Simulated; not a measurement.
# Timings for C2H3K: HF and r²SCAN

C2H3K has 6 atoms, and is taken here as neutral and with spin multiplicity 1. A run at the r²SCAN-D4/def2-SVP level (67 basis functions) needed 1.2 s, on 2 threads of an Arm Neoverse V1. Every run below took under ten seconds.

Neighbour distances: K–C 2.48 Å, C–C 1.21 Å, C–H 1.06 Å. No bond of normal length joins C2HK, H and H, which come within 0.79 Å. Single points, computed with an electronic-structure code. Hardware for each run: 2 threads of an Arm Neoverse V1.

| Method | Basis | Energy (hartree) | Wall time | Notes |
| --- | --- | --- | --- | --- |
| r²SCAN-D4 | def2-SVP (67 functions) | −677.59514 | 1.2 s | no search from other starts |
| HF | STO-3G (26 functions) | −669.45913 | 0.10 s |  |

No cost ratio is given, since the runs differ in settings.

The r²SCAN-D4/def2-SVP run was launched with `dft run input.yaml --threads 2 --pin off --max-ram 4350MiB --events-out events.jsonl --progress --plain --runs-dir runs`.

Times are wall-clock times, each measured once on a shared host, where other jobs can slow it. The program was a development build of December 2026, and later builds may differ in speed. Unless noted, its times include a search for a lower state from other starts. The results hold for the settings shown, and need not be converged.
